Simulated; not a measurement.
How long does HSE06 take for MnB31P32?

The system is a supercell of composition MnB31P32 with a charge of +4 per cell. A run at the HSE06 level (64 atoms, 1×1×1 shifted k mesh) took 17 s, on one NVIDIA GB200 GPU and 8 threads of an Arm Neoverse V2.

Cell: 64 atoms, edges of 9.040 Å, angles of 90°, 11.54 Å³ per atom. Single point with forces, populations and analysis of states, computed with an electronic-structure code. Settings: plane waves to 420 eV with PAW; a 1×1×1 shifted k mesh; spin-polarised; symmetry off; total moment held. HSE06 took 17 s on one NVIDIA GB200 GPU and 8 threads of an Arm Neoverse V2. Result: largest force 0.842 eV/Å.

At one k point in this cell, the results of HSE06 may be off. The forces show that the atoms are well away from equilibrium.

Starting cell: 64 atoms, edges of 9.040 Å, angles of 90°, 11.54 Å³ per atom. Its atoms' positions may differ from those above. Relaxation of the atoms, run with an electronic-structure code. Further output: populations. Settings: plane waves to 420 eV with PAW; a 1×1×1 shifted k mesh; no spin polarisation; symmetry off. PBEsol took 30 s on 7 threads of an Arm Neoverse V2. Result: gap 0.29 eV.

The HSE06 run was launched with:
    dft run in.yaml --threads 8 --pin off --max-ram 118750MiB --runs-dir r --events-out ev --progress --plain --backend cuda --devices 0, --max-vram 170GiB

Times are wall-clock times, each measured once on a host shared with other jobs, which makes it rough. Other jobs may have used the GPU too. The program was a development build of December 2026, and later builds may differ in speed. With spin, its times can include a search for a lower state. Gaps lie between the cell's highest filled and lowest empty level on the k mesh. Results belong to these settings; their convergence is not shown here.
